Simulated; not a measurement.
CH7BN2Si: results and run times by method

CH7BN2Si has 12 atoms, and is taken here as neutral and with spin multiplicity 1. A run at the CCSD(T)/def2-TZVPP level (264 basis functions) finished in 2.5 min, on 4 threads of an Arm Neoverse V1.

Neighbour distances include: Si–N 1.72 to 1.73 Å, B–Si 2.21 Å, C–N 1.43 Å, B–N 1.43 to 1.44 Å. Single points, run with an electronic-structure code. Each run used 4 threads of an Arm Neoverse V1.

Method     Basis                       Energy (hartree)  Correlation energy (hartree)  HOMO–LUMO gap (eV)  Dipole (D)  Wall time  Notes
PBE-D4     def2-TZVPP (264 functions)  −465.95215        –                             4.52                0.43        3.4 s      also forces
r²SCAN-D4  def2-TZVPP (264 functions)  −466.20207        –                             5.18                0.40        5.5 s      also forces
B3LYP-D4   def2-TZVPP (264 functions)  −466.37699        –                             6.19                0.41        4.7 s      also forces
PBE0-D4    def2-TZVPP (264 functions)  −466.00317        –                             6.66                –           2.9 s
ωB97X-V    def2-TZVPP (264 functions)  −466.23532        –                             10.99               –           8.0 s
B2PLYP     def2-TZVPP (264 functions)  −466.06069        –                             –                   –           5.5 s      9 frozen orbitals
MP2        def2-QZVPP (508 functions)  −465.51172        −0.85888                      –                   –           24 s       9 frozen orbitals
CCSD(T)    def2-TZVPP (264 functions)  −465.51373        −0.87917                      –                   –           2.5 min    9 frozen orbitals

With matching settings and hardware, r²SCAN-D4/def2-TZVPP took about 1.6 times as long as PBE-D4/def2-TZVPP, and B3LYP-D4/def2-TZVPP about 1.4 times. No ratio to PBE-D4/def2-TZVPP is drawn for the other higher levels, since the runs differ in settings.

The CCSD(T)/def2-TZVPP run was launched with:
    dft run in.yaml --threads 4 --pin off --events-out ev --progress --plain --max-ram 10444MiB

Times are wall-clock times, each measured once on a shared host, where other jobs can slow it. The program was a development build of December 2026, and later builds may differ in speed. Unless noted, its times include a search for a lower state from other starts. Results belong to these settings; their convergence is not shown here.
